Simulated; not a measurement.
# Timings for ThIr5: PBE, B3LYP5 and more

The system is a crystal of composition ThIr5. A run at the B3LYP5 level (6 atoms, 4×4×4 k mesh) needed 1.9 min, on 2 threads of an Arm Neoverse V1. Every run below took under five minutes.

Cell: 6 atoms, space group P6/mmm, edges of 5.315, 5.315 and 4.288 Å, angles of 90°, 90° and 120°, 17.48 Å³ per atom. Single points with forces and stress, computed with an electronic-structure code. Hardware for each run: 2 threads of an Arm Neoverse V1.

| Method | Basis | k mesh | Gap (eV) | Pressure (GPa) | Wall time | Notes |
| --- | --- | --- | --- | --- | --- | --- |
| PBE | PAW, 420 eV | 6×6×6 | none | 6.5 | 4.9 s | no spin polarisation |
| r²SCAN+SOC | fully relativistic PAW, 500 eV | 6×6×6 | none | 2.4 | 3.8 min | noncollinear spin; also DOS and fields on a grid |
| B3LYP5 | PAW, 420 eV | 4×4×4 | none | 11.0 | 1.9 min | no spin polarisation; also Bader charges and populations |

No ratio to PBE is drawn for r²SCAN+SOC or B3LYP5, since the runs differ in settings.

Starting cell: 6 atoms, space group P6/mmm, edges of 5.335, 5.335 and 4.286 Å, angles of 90°, 90° and 120°, 17.61 Å³ per atom. Relaxation of cell and atoms, computed with an electronic-structure code. Further output: DOS, Bader charges, populations and fields on a grid. Settings: plane waves to 500 eV with PAW; a 7×7×8 k mesh; no spin polarisation; started from an earlier run. r²SCAN took 4.1 min on 2 threads of an Arm Neoverse N1. Result: relaxed volume 17.62 Å³/atom, no gap.

The B3LYP5 run was launched with `dft run input.yaml --threads 2 --pin off --max-ram 5120MiB --backend cpu --events-out ev --progress --plain --runs-dir out`.

Each time is the wall time of a single run on a host shared with other jobs, which makes it rough. The times of the program are those of a development build of December 2026. With spin, its times can include a search for a lower state. Some runs may not have reached the lowest state. The results hold for the settings shown, and need not be converged.
